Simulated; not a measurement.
# CuPF4 at 2 levels of theory: results, times and hardware

CuPF4 has 6 atoms, and is taken here as neutral and with spin multiplicity 3, which need not be its ground state. A run at the CCSD(T)/def2-SVP level (105 basis functions) needed 1.8 min, on 2 threads of an Arm Neoverse V2. Every run below took under five minutes.

Neighbour distances: Cu–P 2.39 Å, Cu–F 1.97 Å, P–F 1.58 to 1.86 Å. Single points, run with an electronic-structure code. Settings: unrestricted. Hardware for each run: 2 threads of an Arm Neoverse V2.

| Method | Basis | Energy (hartree) | Correlation energy (hartree) | Wall time | Notes |
| --- | --- | --- | --- | --- | --- |
| MP2 | def2-TZVPP (230 functions) | −2379.59952 | −1.87726 | 67 s | 14 frozen orbitals |
| CCSD(T) | def2-SVP (105 functions) | −2378.01466 | −1.18979 | 1.8 min | 14 frozen orbitals |

No ratio is drawn from the two times, since the runs differ in settings.

The CCSD(T)/def2-SVP run was launched with `dft run input.yaml --threads 2 --pin off --max-ram 5220MiB --events-out events.jsonl --progress --plain --runs-dir runs`.

Each time is the wall time of a single run on a shared host, where other jobs can slow it. The times of the program are those of a development build of December 2026. Unless noted, its times include a search for a lower state from other starts. Results belong to these settings; their convergence is not shown here.
